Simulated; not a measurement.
# How long does RPA@r²SCAN take for Li12F12?

Li12F12 has 24 atoms, and is taken here as neutral and with spin multiplicity 1. A run at the RPA@r²SCAN/6-31G level (216 basis functions) finished in 42 s, on 4 threads of an Arm Neoverse V2. Every run below took under a minute.

Neighbour distances: Li–F 1.75 to 1.80 Å, Li–Li 2.45 to 3.05 Å. Single points, computed with an electronic-structure code. Settings: no search from other starts. Each run used 4 threads of an Arm Neoverse V2.

| Method | Basis | Energy (hartree) | Correlation energy (hartree) | HOMO–LUMO gap (eV) | Wall time | Notes |
| --- | --- | --- | --- | --- | --- | --- |
| PBE-D4 | def2-TZVP (540 functions) | −1289.19533 | – | 7.04 | 18 s | started from an earlier run |
| r²SCAN-D4 | def2-TZVP (540 functions) | −1290.07824 | – | 8.01 | 34 s | started from an earlier run; also forces |
| PBE0-D4 | def2-TZVP (540 functions) | −1289.23657 | – | 9.67 | 51 s | started from an earlier run; also forces |
| MP2 | def2-SVP (276 functions) | −1285.90887 | −2.48759 | – | 17 s | 12 frozen orbitals; started from an earlier run |
| RPA@r²SCAN | 6-31G (216 functions) | −1286.45893 | −2.17131 | – | 42 s | 12 frozen orbitals |

No ratio to PBE-D4/def2-TZVP is drawn for the higher levels, since the runs differ in settings.

The RPA@r²SCAN/6-31G run was launched with `dft run in.yaml --threads 4 --pin off --events-out ev --progress --plain --max-ram 6963MiB`.

Each time is the wall time of a single run on a host shared with other jobs, which makes it rough. The program was a development build of December 2026, and later builds may differ in speed. The results hold for the settings shown, and need not be converged.
